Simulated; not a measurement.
# Timings for W17NS36: PBE and r²SCAN

The system is a supercell of composition W17NS36 with a charge of +1 per cell. A run at the r²SCAN level (54 atoms, 3×3×2 k mesh) finished in 4.7 min, on 4 threads of an Arm Neoverse V1. Every run below took under ten minutes.

Starting cell: 54 atoms, edges of 9.540, 9.540 and 12.500 Å, angles of 90°, 90° and 120°, 18.24 Å³ per atom. Relaxation of the atoms, computed with an electronic-structure code. Further output: populations and field gradients. Settings: plane waves to 420 eV with PAW; a 3×3×2 k mesh; no spin polarisation. PBE took 6.5 min on 4 threads of an Arm Neoverse V1. Result: no gap.

Cell: 54 atoms, edges of 9.540, 9.540 and 12.500 Å, angles of 90°, 90° and 120°, 18.24 Å³ per atom. Its atoms' positions may differ from those above. Single point with forces, stress, populations, fields on a grid and field gradients, computed with an electronic-structure code. Settings: plane waves to 500 eV with PAW; a 3×3×2 k mesh; no spin polarisation. r²SCAN took 4.7 min on 4 threads of an Arm Neoverse V1. Result: no gap, largest force 0.266 eV/Å.

The r²SCAN run was launched with `dft run input.yaml --threads 4 --pin off --max-ram 8192MiB --backend cpu --events-out ev --progress --plain --runs-dir out`.

Each time is the wall time of a single run on a shared host, where other jobs can slow it. The program was a development build of December 2026, and later builds may differ in speed. Results belong to these settings; their convergence is not shown here.
